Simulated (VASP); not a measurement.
# MgZn15S16 at 2 levels of theory: results, times and hardware

The system is a supercell of composition MgZn15S16. A run at the r²SCAN level (32 atoms, 3×3×2 k mesh) took 5.2 min in VASP, on one NVIDIA H100 GPU and 4 MPI ranks on an AMD EPYC 7R13 (Zen 3).

Cell: 32 atoms, edges of 7.645, 7.645 and 12.520 Å, angles of 90°, 90° and 120°, 19.81 Å³ per atom. Single points with forces and stress, computed with VASP 6.6.1. Settings: a 3×3×2 k mesh; no spin polarisation.
- PBE (plane waves to 520 eV with PAW (Mg, S, Zn); also fields on a grid): 24 min with 1 MPI rank on an Intel Xeon; gap 2.21 eV, pressure 2.1 GPa, largest force 0.025 eV/Å
- r²SCAN (plane waves to 580 eV with PAW (Mg, S, Zn); also field gradients): 5.2 min on one NVIDIA H100 GPU and 4 MPI ranks on an AMD EPYC 7R13 (Zen 3); gap 2.78 eV, pressure −0.2 GPa, largest force 0.026 eV/Å

No ratio is drawn from the two times, since the runs differ in hardware and settings. The time of r²SCAN includes a first step with PBE, which took 2.2 min.

Each step of the r²SCAN run was launched with `mpirun -np 4 vasp_std > vasp.out`.

Times are wall-clock times, each measured once on a host shared with other jobs, which makes it rough. Other jobs may have used the GPU too. Gaps lie between the cell's highest filled and lowest empty level on the k mesh. Results belong to these settings; their convergence is not shown here.
